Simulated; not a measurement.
# Timings for LiBSiH3O: PBE, CCSD(T) and more

LiBSiH3O has 7 atoms, and is taken here as neutral and with spin multiplicity 2. A run at the CCSD(T)/def2-TZVPP level (165 basis functions) took 1.8 min, on 2 threads of an Arm Neoverse V2.

Neighbour distances include: Si–O 1.53 Å, B–Si 1.93 Å, Li–Si 2.41 Å, Li–B 2.19 Å. Single points, computed with an electronic-structure code. Settings: def2-TZVPP (165 functions); unrestricted. Hardware for each run: 2 threads of an Arm Neoverse V2.

| Method | Energy (hartree) | Correlation energy (hartree) | Wall time | Notes |
| --- | --- | --- | --- | --- |
| PBE-D4 | −398.64228 | – | 4.1 s |  |
| r²SCAN-D4 | −398.85133 | – | 8.0 s |  |
| B3LYP-D4 | −398.97383 | – | 5.0 s |  |
| PBE0-D4 | −398.67352 | – | 4.8 s |  |
| ωB97M-V | −398.85856 | – | 16 s |  |
| CCSD(T) | −398.26498 | −0.55693 | 1.8 min | 7 frozen orbitals |

No ratio to PBE-D4 is drawn for the higher levels, because of different settings or searches for a lower state.

The CCSD(T) run was launched with `dft run in.yaml --threads 2 --pin off --events-out ev --progress --plain --max-ram 4352MiB`.

Times are wall-clock times, each measured once on a shared host, where other jobs can slow it. The program was a development build of December 2026, and later builds may differ in speed. Unless noted, its times include a search for a lower state from other starts. The results hold for the settings shown, and need not be converged.
